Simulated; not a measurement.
CH3GeMg at 2 levels of theory: results, times and hardware

CH3GeMg (SMILES [CH2]=[Ge][MgH]) has 6 atoms, and is taken here as neutral and with spin multiplicity 2. A run at the r²SCAN-D4/def2-SVP level (79 basis functions) took 5.4 s, on 1 thread of an Arm Neoverse V1.

Neighbour distances: Mg–Ge 2.50 Å, Ge–C 1.83 Å, Mg–H 1.70 Å, C–H 1.09 to 1.10 Å. Single points, run with an electronic-structure code. Settings: unrestricted. Each one ran with 1 thread of an Arm Neoverse V1.

Method     Basis                    Energy (hartree)  Wall time  Notes
r²SCAN-D4  def2-SVP (79 functions)  −2316.47844       5.4 s      no search from other starts
HF         STO-3G (35 functions)    −2287.89466       0.76 s

No cost ratio is given, since the runs differ in settings. ⟨S²⟩ of the unrestricted determinant reaches 1.45, against 0.75 for a pure spin state.

The r²SCAN-D4/def2-SVP run was launched with:
    dft run input.yaml --threads 1 --pin off --max-ram 2610MiB --events-out events.jsonl --progress --plain --runs-dir runs

Times are wall-clock times, each measured once on a shared host, where other jobs can slow it. The times of the program are those of a development build of December 2026. Unless noted, its times include a search for a lower state from other starts. The results hold for the settings shown, and need not be converged.
